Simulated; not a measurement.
# C3H9OSi at 11 levels of theory: results, times and hardware

C3H9OSi has 14 atoms, and is taken here as neutral and with spin multiplicity 2. A run at the CCSD(T)/def2-SVP level (119 basis functions) finished in 23 s, on 8 threads of an Arm Neoverse V1. Every run below took under a minute.

Neighbour distances: Si–O 1.69 Å, Si–C 1.88 to 1.90 Å, C–H 1.10 Å. Single points, run with an electronic-structure code. Settings: def2-SVP (119 functions); unrestricted. Each run used 8 threads of an Arm Neoverse V1.

| Method | Energy (hartree) | Correlation energy (hartree) | Wall time | Notes |
| --- | --- | --- | --- | --- |
| BLYP | −484.10206 | – | 2.2 s |  |
| SVWN5 | −481.35416 | – | 1.2 s |  |
| r²SCAN | −484.06863 | – | 7.5 s |  |
| HF | −482.42528 | – | 2.5 s |  |
| B3LYP | −484.23051 | – | 2.7 s |  |
| CAM-B3LYP | −484.10912 | – | 4.5 s |  |
| PBE0-D4 | −483.86647 | – | 3.0 s |  |
| B2PLYP | −483.86165 | – | 3.9 s | 9 frozen orbitals |
| MP2 | −483.09639 | −0.67111 | 2.2 s | 9 frozen orbitals |
| RPA@PBE | −483.53787 | −1.17346 | 4.2 s | 9 frozen orbitals |
| CCSD(T) | −483.18704 | −0.76176 | 23 s | 9 frozen orbitals |

No ratio to BLYP is drawn for the higher levels, because of different settings or searches for a lower state. MP2 gives 88 % of the correlation energy of CCSD(T).

The CCSD(T) run was launched with `dft run run.yaml --threads 8 --pin off --max-ram 17400MiB --events-out events.jsonl --progress --plain --runs-dir runs`.

Each time is the wall time of a single run on a shared host, where other jobs can slow it. The times of the program are those of a development build of December 2026. Unless noted, its times include a search for a lower state from other starts. Results belong to these settings; their convergence is not shown here.
